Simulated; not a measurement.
# CH2BFO: results and run times by method

CH2BFO (SMILES [CH]=[O+]BF) has 6 atoms, and is taken here with a charge of +1 and with spin multiplicity 2. A run at the r²SCAN-D4/def2-SVP level (66 basis functions) finished in 2.9 s, on 1 thread of an Arm Neoverse V1. Every run below took under ten seconds.

Neighbour distances include: C–O 1.18 Å, B–F 1.29 Å, B–O 1.37 Å, C–H 1.09 Å. Single points, computed with an electronic-structure code. Settings: unrestricted. Each run used 1 thread of an Arm Neoverse V1.
- r²SCAN-D4 (def2-SVP, 66 functions; no search from other starts): 2.9 s; energy −238.57141 hartree
- HF (STO-3G, 22 functions): 0.14 s; energy −234.58750 hartree

No ratio is drawn from the two times, since the runs differ in settings.

The r²SCAN-D4/def2-SVP run was launched with `dft run input.yaml --threads 1 --pin off --max-ram 2610MiB --events-out events.jsonl --progress --plain --runs-dir runs`.

Times are wall-clock times, each measured once on a shared host, where other jobs can slow it. The times of the program are those of a development build of December 2026. Unless noted, its times include a search for a lower state from other starts. The results hold for the settings shown, and need not be converged.
